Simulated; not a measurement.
# The cost of calculations on ZnSi2NH6F

ZnSi2NH6F has 11 atoms, and is taken here with a charge of −1 and with spin multiplicity 2. A run at the B2PLYP/6-31G* level (110 basis functions) took 2.7 s, on 4 threads of an Intel Xeon 6975P-C (Granite Rapids). Every run below took under a minute.

Neighbour distances: Zn–F 1.73 Å, Zn–N 1.82 Å, Si–N 1.74 Å, Si–H 1.50 Å. Single point, computed with an electronic-structure code. Settings: def2-SVPD (173 functions); unrestricted; no search from other starts. PBE0 took 12 s on 2 threads of an AMD EPYC 7R43 (Zen 3). Result: energy −2515.47113 hartree.

Another geometry was used too. Neighbour distances: Zn–F 1.70 Å, Zn–N 1.82 Å, Si–N 1.72 to 1.73 Å, Si–H 1.42 to 1.58 Å. The geometry need not be a minimum. Single point, run with an electronic-structure code. Settings: 6-31G* (110 functions); unrestricted. B2PLYP (17 frozen orbitals) took 2.7 s on 4 threads of an Intel Xeon 6975P-C (Granite Rapids). Result: energy −2515.53806 hartree.

The B2PLYP/6-31G* run was launched with `dft run in.yaml --threads 4 --pin off --events-out ev --progress --plain --max-ram 11315MiB`.

Times are wall-clock times, each measured once on a shared host, where other jobs can slow it. The program was a development build of December 2026, and later builds may differ in speed. Unless noted, its times include a search for a lower state from other starts. Results belong to these settings; their convergence is not shown here.
